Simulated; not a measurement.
# NaAsH2 at 10 levels of theory: results, times and hardware

NaAsH2 has 4 atoms, and is taken here with a charge of +1 and with spin multiplicity 2. A run at the CCSD(T)/def2-QZVPP level (207 basis functions) needed 12 min, on 1 thread of an AMD EPYC 7B13 (Zen 3).

Neighbour distances: As–H 1.52 to 1.53 Å. No bond of normal length joins AsH2 and Na, which come within 3.82 Å. Single points, computed with an electronic-structure code.

| Method | Basis | Energy (hartree) | Correlation energy (hartree) | Wall time | Hardware | Notes |
| --- | --- | --- | --- | --- | --- | --- |
| BLYP | def2-QZVPP (207 functions) | −2399.23245 | – | 6.0 s | 1 thread, AMD EPYC 7B13 (Zen 3) | unrestricted |
| PBE | def2-QZVPP (207 functions) | −2398.72608 | – | 5.5 s | 1 thread, AMD EPYC 7B13 (Zen 3) | unrestricted |
| B97M-V | def2-QZVPP (207 functions) | −2398.72971 | – | 18 s | 1 thread, AMD EPYC 7B13 (Zen 3) | unrestricted |
| r²SCAN | def2-QZVPP (207 functions) | −2399.14613 | – | 9.5 s | 1 thread, AMD EPYC 7B13 (Zen 3) | unrestricted |
| HF | def2-QZVPP (207 functions) | −2397.07312 | – | 5.5 s | 1 thread, AMD EPYC 7B13 (Zen 3) | unrestricted |
| B3LYP | def2-QZVPP (207 functions) | −2399.24187 | – | 9.0 s | 1 thread, AMD EPYC 7B13 (Zen 3) | unrestricted |
| PBE0 | def2-QZVPP (207 functions) | −2398.80763 | – | 8.5 s | 1 thread, AMD EPYC 7B13 (Zen 3) | unrestricted |
| ωB97M-V | def2-QZVPP (207 functions) | −2399.03288 | – | 21 s | 1 thread, AMD EPYC 7B13 (Zen 3) | unrestricted |
| B2PLYP | def2-QZVPP (207 functions) | −2398.65177 | – | 13 s | 1 thread, AMD EPYC 7B13 (Zen 3) | 19 frozen orbitals; unrestricted |
| CCSD(T) | def2-TZVPP (108 functions) | −2397.17616 | −0.15969 | 4.4 s | 1 × NVIDIA H100 + 2 threads, AMD EPYC 7R13 (Zen 3) | 19 frozen orbitals; restricted open-shell |
| CCSD(T) | def2-QZVPP (207 functions) | −2397.23638 | −0.16804 | 12 min | 1 thread, AMD EPYC 7B13 (Zen 3) | 19 frozen orbitals; restricted open-shell |

No ratio to PBE/def2-QZVPP is drawn for the higher levels, because of different hardware or settings or searches for a lower state.

The CCSD(T)/def2-QZVPP run was launched with `dft run in.yaml --threads 1 --pin off --events-out ev --progress --plain --max-ram 2393MiB`.

Each time is the wall time of a single run on a shared host, where other jobs can slow it. Other jobs may have used the GPU too. The times of the program are those of a development build of December 2026. Unless noted, its times include a search for a lower state from other starts. Results belong to these settings; their convergence is not shown here.
